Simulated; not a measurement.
# What LDA and r²SCAN cost for YbGa3

The system is a crystal of composition YbGa3. A run at the r²SCAN level (4 atoms, 8×8×8 k mesh) finished in 4.7 s, on 2 threads of an AMD EPYC 9R45 (Zen 5).

Cell: 4 atoms, space group Pm-3m, edges of 4.244 Å, angles of 90°, 19.11 Å³ per atom. Single points with forces, stress and populations, run with an electronic-structure code. Settings: an 8×8×8 k mesh; no spin polarisation. Hardware for each run: 2 threads of an AMD EPYC 9R45 (Zen 5).
- LDA (plane waves to 420 eV with PAW): 1.9 s; no gap, pressure −6.4 GPa
- PBEsol (plane waves to 420 eV with PAW): 1.7 s; no gap, pressure −3.9 GPa
- r²SCAN (plane waves to 500 eV with PAW; also fields on a grid): 4.7 s; no gap, pressure −2.5 GPa

No ratio to LDA is drawn for r²SCAN, since the runs differ in settings.

The r²SCAN run was launched with `dft run input.yaml --threads 2 --pin off --max-ram 2662MiB --backend cpu --events-out ev --progress --plain --runs-dir out`.

Times are wall-clock times, each measured once on a host shared with other jobs, which makes it rough. The program was a development build of December 2026, and later builds may differ in speed. The results hold for the settings shown, and need not be converged.
